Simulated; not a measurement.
# SnH2: results and run times by method

SnH2 has 3 atoms, and is taken here with a charge of −1 and with spin multiplicity 4, which need not be its ground state. A run at the CCSDT(Q)/def2-SVPD level (48 basis functions) needed 32 s, on 1 thread of an Arm Neoverse V1.

Neighbour distances: Sn–H 1.80 Å. Single points, computed with an electronic-structure code. Settings: core potential.

| Method | Basis | Energy (hartree) | Correlation energy (hartree) | Wall time | Hardware | Notes |
| --- | --- | --- | --- | --- | --- | --- |
| PBE | def2-SVPD (48 functions) | −215.34670 | – | 6.0 s | 1 thread, Arm Neoverse V1 | unrestricted |
| revPBE | def2-SVPD (48 functions) | −215.40410 | – | 6.5 s | 1 thread, Arm Neoverse V1 | unrestricted |
| r²SCAN | def2-SVPD (48 functions) | −215.43152 | – | 16 s | 1 thread, Arm Neoverse V1 | unrestricted |
| HF | def2-SVPD (48 functions) | −214.37110 | – | 1.7 s | 1 thread, Arm Neoverse V1 | unrestricted |
| B3LYP | def2-SVPD (48 functions) | −215.42825 | – | 5.5 s | 1 thread, Arm Neoverse V1 | unrestricted |
| PBE0 | def2-SVPD (48 functions) | −215.35531 | – | 7.0 s | 1 thread, Arm Neoverse V1 | unrestricted |
| ωB97M-V | def2-SVPD (48 functions) | −215.28361 | – | 21 s | 1 thread, Arm Neoverse V1 | unrestricted |
| B2PLYP | def2-SVPD (48 functions) | −215.05730 | – | 8.0 s | 1 thread, Arm Neoverse V1 | 9 frozen orbitals; unrestricted |
| MP2 | def2-SVPD (48 functions) | −214.47511 | −0.10402 | 0.87 s | 1 thread, Arm Neoverse V1 | 4 frozen orbitals; unrestricted; no search from other starts |
| RPA@PBE | def2-SVPD (48 functions) | −214.53883 | −0.18931 | 19 s | 1 thread, Arm Neoverse V1 | 9 frozen orbitals; unrestricted |
| FIC-NEVPT4(SD)(7,6) | def2-mTZVP (42 functions) | −214.44810 | – | 7.5 s | 1 thread, Arm Neoverse N1 | frozen core; restricted open-shell |
| CCSD(T) | def2-SVPD (48 functions) | −214.47540 | −0.10430 | 13 s | 1 thread, Arm Neoverse V1 | 9 frozen orbitals; unrestricted |
| CCSDT(Q) | def2-SVPD (48 functions) | −214.47654 | −0.10544 | 32 s | 1 thread, Arm Neoverse V1 | 9 frozen orbitals; unrestricted |

No ratio to PBE/def2-SVPD is drawn for the higher levels, because of different hardware or settings or searches for a lower state. The highest filled level lies above zero in at least one run, where the extra charge is then held only by the finite basis. CCSDT(Q)/def2-SVPD lies 1.14 millihartree below CCSD(T)/def2-SVPD.

The CCSDT(Q)/def2-SVPD run was launched with `dft run in.yaml --threads 1 --pin off --events-out ev --progress --plain --max-ram 2393MiB`.

Times are wall-clock times, each measured once on a shared host, where other jobs can slow it. The program was a development build of December 2026, and later builds may differ in speed. Unless noted, its times include a search for a lower state from other starts. Results belong to these settings; their convergence is not shown here.
